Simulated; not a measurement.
# What PBEsol and HSE06 cost for CrZn31Se32

The system is a supercell of composition CrZn31Se32 with a charge of +1 per cell. A run at the HSE06 level (64 atoms, 1×1×1 shifted k mesh) finished in 95 s, on one NVIDIA GB200 GPU and 8 threads of an Arm Neoverse V2.

Cell: 64 atoms, edges of 11.267 Å, angles of 90°, 22.35 Å³ per atom. Single point with forces, populations and analysis of states, run with an electronic-structure code. Settings: plane waves to 420 eV with PAW; a 1×1×1 shifted k mesh; spin-polarised; symmetry off. HSE06 took 95 s on one NVIDIA GB200 GPU and 8 threads of an Arm Neoverse V2. Result: largest force 0.262 eV/Å.

At one k point in this cell, the results of HSE06 may be off.

Starting cell: 64 atoms, edges of 11.267 Å, angles of 90°, 22.35 Å³ per atom. Its atoms' positions may differ from those above. Relaxation of the atoms, computed with an electronic-structure code. Further output: populations. Settings: plane waves to 420 eV with PAW; a 1×1×1 shifted k mesh; spin-polarised; symmetry off. PBEsol took 7.9 s on one NVIDIA GB200 GPU and 8 threads of an Arm Neoverse V2. Result: gap 0.32 eV, net moment 3.00 μB.

The HSE06 run was launched with `dft run in.yaml --threads 8 --pin off --max-ram 118750MiB --runs-dir r --events-out ev --progress --plain --backend cuda --devices 0, --max-vram 170GiB`.

Times are wall-clock times, each measured once on a host shared with other jobs, which makes it rough. Other jobs may have used the GPU too. The times of the program are those of a development build of December 2026. With spin, its times can include a search for a lower state. Gaps lie between the cell's highest filled and lowest empty level on the k mesh. Results belong to these settings; their convergence is not shown here.
